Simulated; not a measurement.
# C4H12O3Si at 2 levels of theory: results, times and hardware

C4H12O3Si has 20 atoms, and is taken here as neutral and with spin multiplicity 1. A geometry optimisation at the PBE0/STO-3G level (56 basis functions) took 85 s, on 1 thread of an Intel Xeon Platinum 8488C (Sapphire Rapids). Every run below took under five minutes.

Neighbour distances at the start: Si–O 1.68 Å, Si–C 1.87 Å, C–O 1.42 Å, C–H 1.11 Å. Geometry optimisations, run with an electronic-structure code.

| Method | Basis | Energy (hartree) | Dipole (D) | Wall time | Hardware |
| --- | --- | --- | --- | --- | --- |
| HF | 6-31G (100 functions) | −671.86911 | 1.72 | 2.4 min | 2 threads, Arm Neoverse N1 |
| PBE0 | STO-3G (56 functions) | −666.00151 | 2.89 | 85 s | 1 thread, Intel Xeon Platinum 8488C (Sapphire Rapids) |

No ratio is drawn from the two times, since the runs differ in hardware and settings.

The PBE0/STO-3G run was launched with `dft run input.yaml --threads 1 --pin off --max-ram 2048MiB --backend cpu --events-out ev --progress --plain --runs-dir out`.

Each time is the wall time of a single run on a host shared with other jobs, which makes it rough. The program was a development build of December 2026, and later builds may differ in speed. Unless noted, its times include a search for a lower state from other starts. Results belong to these settings; their convergence is not shown here.
